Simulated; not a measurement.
# What HF and r²SCAN cost for Si2NH8S

Si2NH8S (SMILES N[SiH2][SH+][SiH3]) has 12 atoms, and is taken here with a charge of +1 and with spin multiplicity 1. A run at the r²SCAN-D4/def2-SVP level (108 basis functions) took 1.8 s, on 2 threads of an Arm Neoverse V2. Every run below took under ten seconds.

Neighbour distances include: Si–S 2.28 to 2.33 Å, Si–N 1.69 Å, S–H 1.33 Å, Si–H 1.45 to 1.46 Å. Single points, run with an electronic-structure code. Hardware for each run: 2 threads of an Arm Neoverse V2.

| Method | Basis | Energy (hartree) | Wall time | Notes |
| --- | --- | --- | --- | --- |
| r²SCAN-D4 | def2-SVP (108 functions) | −1036.05529 | 1.8 s | no search from other starts |
| HF | STO-3G (40 functions) | −1022.67175 | 0.14 s |  |

No cost ratio is given, since the runs differ in settings.

The r²SCAN-D4/def2-SVP run was launched with `dft run input.yaml --threads 2 --pin off --max-ram 4350MiB --events-out events.jsonl --progress --plain --runs-dir runs`.

Times are wall-clock times, each measured once on a shared host, where other jobs can slow it. The times of the program are those of a development build of December 2026. Unless noted, its times include a search for a lower state from other starts. Results belong to these settings; their convergence is not shown here.
